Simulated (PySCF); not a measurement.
# Timings for C7H11Cl: HCTH407 and PBE0

C7H11Cl (SMILES C=CCC(=CCl)CC) has 19 atoms, and is taken here as neutral and with spin multiplicity 1. An NMR calculation at the PBE0/pcSseg-1 level (198 basis functions) needed 37 s in PySCF, on 1 thread of an Arm Neoverse V2. Every run below took under a minute.

Neighbour distances: C–Cl 1.73 Å, C–C 1.32 to 1.53 Å, C–H 1.08 to 1.09 Å. NMR calculations with field gradients, run with PySCF 2.14.0 (with in-house routines). Settings: density fitting. Each run used 1 thread of an Arm Neoverse V2.

| Method | Basis | Mean C shielding (ppm) | Mean H shielding (ppm) | HOMO–LUMO gap (eV) | Wall time | Notes |
| --- | --- | --- | --- | --- | --- | --- |
| HCTH407 | IGLO-II (255 functions) | 98.9 | 28.73 | 4.64 | 55 s | also a triplet excitation |
| PBE0 | pcSseg-1 (198 functions) | 96.6 | 28.41 | 6.75 | 37 s | also fields on a grid |

No cost ratio is given, since the runs differ in settings.

Times are wall-clock times, each measured once on a host shared with other jobs, which makes it rough. The results hold for the settings shown, and need not be converged.
